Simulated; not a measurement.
# SnCCl3: results and run times by method

The system is a crystal of composition SnCCl3. A run at the r²SCAN level (5 atoms, 6×6×6 k mesh) needed 20 s, on 1 thread of an Arm Neoverse V2. Every run below took under a minute.

Cell: 5 atoms, space group R3m, edges of 4.997 Å, angles of 80.1°, 23.96 Å³ per atom. Single points with forces and stress, run with an electronic-structure code. Settings: a 6×6×6 k mesh; no spin polarisation. Each one ran with 1 thread of an Arm Neoverse V2.

| Method | Basis | Gap (eV) | Pressure (GPa) | Largest force (eV/Å) | Wall time |
| --- | --- | --- | --- | --- | --- |
| PBE | PAW, 420 eV | none | −0.2 | 0.067 | 8.1 s |
| r²SCAN | PAW, 500 eV | none | −1.0 | 0.086 | 20 s |

No cost ratio is given, since the runs differ in settings.

The r²SCAN run was launched with `dft run input.yaml --threads 1 --pin off --max-ram 2560MiB --backend cpu --events-out ev --progress --plain --runs-dir out`.

Times are wall-clock times, each measured once on a host shared with other jobs, which makes it rough. The times of the program are those of a development build of December 2026. The results hold for the settings shown, and need not be converged.
